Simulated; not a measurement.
Timings for C3H6CuN: PBE, PBE0 and more

C3H6CuN has 11 atoms, and is taken here as neutral and with spin multiplicity 3, which need not be its ground state. A run at the PBE0-D4/def2-TZVP level (205 basis functions) finished in 44 s, on 4 threads of an AMD EPYC 7B13 (Zen 3). Every run below took under a minute.

Neighbour distances include: Cu–N 1.83 Å, Cu–C 1.90 Å, C–N 1.16 Å, C–C 1.45 Å. Single points, computed with an electronic-structure code. Settings: def2-TZVP (205 functions); unrestricted; no search from other starts. Hardware for each run: 4 threads of an AMD EPYC 7B13 (Zen 3).

Method     Energy (hartree)  Wall time  Notes
PBE-D4     −1812.66340       12 s       started from an earlier run
r²SCAN-D4  −1813.01374       24 s       started from an earlier run
PBE0-D4    −1812.66950       44 s

No ratio to PBE-D4 is drawn for r²SCAN-D4 or PBE0-D4, because of different settings or a start from an earlier run.

The PBE0-D4 run was launched with:
    dft run in.yaml --threads 4 --pin off --events-out ev --progress --plain --max-ram 4787MiB

Times are wall-clock times, each measured once on a shared host, where other jobs can slow it. The program was a development build of December 2026, and later builds may differ in speed. The results hold for the settings shown, and need not be converged.
